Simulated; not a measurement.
# What r²SCAN and PBE0 cost for Si2NH6OCl

Si2NH6OCl (SMILES N[SiH](Cl)O[SiH3]) has 11 atoms, and is taken here as neutral and with spin multiplicity 3, which need not be its ground state. A run at the PBE0/def2-SVPD level (166 basis functions) needed 8.4 s, on 2 threads of an Intel Xeon 6975P-C (Granite Rapids). Every run below took under ten seconds.

Neighbour distances include: Si–Cl 2.07 Å, Si–O 1.65 to 1.67 Å, Si–N 1.71 Å, Si–H 1.48 to 1.49 Å. Single point, computed with an electronic-structure code. Settings: def2-SVPD (166 functions); unrestricted. PBE0 took 8.4 s on 2 threads of an Intel Xeon 6975P-C (Granite Rapids). Result: energy −1171.74505 hartree.

Another geometry was used too. Neighbour distances include: Si–Cl 2.00 Å, Si–O 1.61 to 1.62 Å, Si–N 1.72 Å, Si–H 1.46 Å. Single point, run with an electronic-structure code. Settings: def2-SVP (112 functions); unrestricted; no search from other starts. r²SCAN-D4 took 2.7 s on 2 threads of an Intel Xeon 6975P-C (Granite Rapids). Result: energy −1172.09750 hartree.

The PBE0/def2-SVPD run was launched with `dft run input.yaml --threads 2 --pin off --max-ram 4350MiB --events-out events.jsonl --progress --plain --runs-dir runs`.

Times are wall-clock times, each measured once on a shared host, where other jobs can slow it. The program was a development build of December 2026, and later builds may differ in speed. Unless noted, its times include a search for a lower state from other starts. The results hold for the settings shown, and need not be converged.
